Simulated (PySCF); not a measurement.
# How long does PBE0 take for C5H13NSi?

C5H13NSi (SMILES C=C(C)[SiH2]N(C)C) has 20 atoms, and is taken here as neutral and with spin multiplicity 1. A TDDFT calculation at the PBE0/def2-SVPD level (248 basis functions) finished in 43 s in PySCF, on 1 thread of an Arm Neoverse V2. Every run below took under a minute.

Neighbour distances include: Si–N 1.72 Å, Si–C 1.89 Å, C–N 1.44 Å, C–C 1.33 to 1.50 Å. TDDFT calculations with polarisability, run with PySCF 2.14.0 (with in-house routines). Settings: def2-SVPD (248 functions); density fitting. Hardware for each run: 1 thread of an Arm Neoverse V2.

| Method | Lowest singlet excitation (eV) | HOMO–LUMO gap (eV) | Wall time | Notes |
| --- | --- | --- | --- | --- |
| revPBE | 3.91 | 3.88 | 56 s | 3 singlets and 5 triplets |
| PBE0 | 5.00 | 6.12 | 43 s | 6 singlets and 2 triplets |

No ratio is drawn from the two times, since the runs differ in settings.

Times are wall-clock times, each measured once on a shared host, where other jobs can slow it. Results belong to these settings; their convergence is not shown here.
